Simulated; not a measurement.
# GdZn17S18 at 2 levels of theory: results, times and hardware

The system is a supercell of composition GdZn17S18 with a charge of +1 per cell. A run at the r²SCAN level (36 atoms, 3×3×1 k mesh) needed 3.0 min, on 4 threads of an Arm Neoverse V1.

Starting cell: 36 atoms, edges of 6.603, 6.603 and 18.690 Å, angles of 90°, 90° and 120°, 19.60 Å³ per atom. Relaxation of the atoms, computed with an electronic-structure code. Further output: populations, fields on a grid and field gradients. Settings: plane waves to 420 eV with PAW; a 3×3×1 k mesh; spin-polarised. PBE took 4.2 min on 4 threads of an Arm Neoverse V1. Result: gap 0.85 eV, net moment 7.00 μB.

Cell: 36 atoms, edges of 6.603, 6.603 and 18.690 Å, angles of 90°, 90° and 120°, 19.60 Å³ per atom. Its atoms' positions may differ from those above. Single point with forces, stress, populations and field gradients, computed with an electronic-structure code. Settings: plane waves to 500 eV with PAW; a 3×3×1 k mesh; spin-polarised. r²SCAN took 3.0 min on 4 threads of an Arm Neoverse V1. Result: gap 1.96 eV, largest force 0.080 eV/Å, net moment 7.00 μB.

The r²SCAN run was launched with `dft run input.yaml --threads 4 --pin off --max-ram 8192MiB --backend cpu --events-out ev --progress --plain --runs-dir out`.

Each time is the wall time of a single run on a host shared with other jobs, which makes it rough. The program was a development build of December 2026, and later builds may differ in speed. With spin, its times can include a search for a lower state. Gaps lie between the cell's highest filled and lowest empty level on the k mesh. Results belong to these settings; their convergence is not shown here.
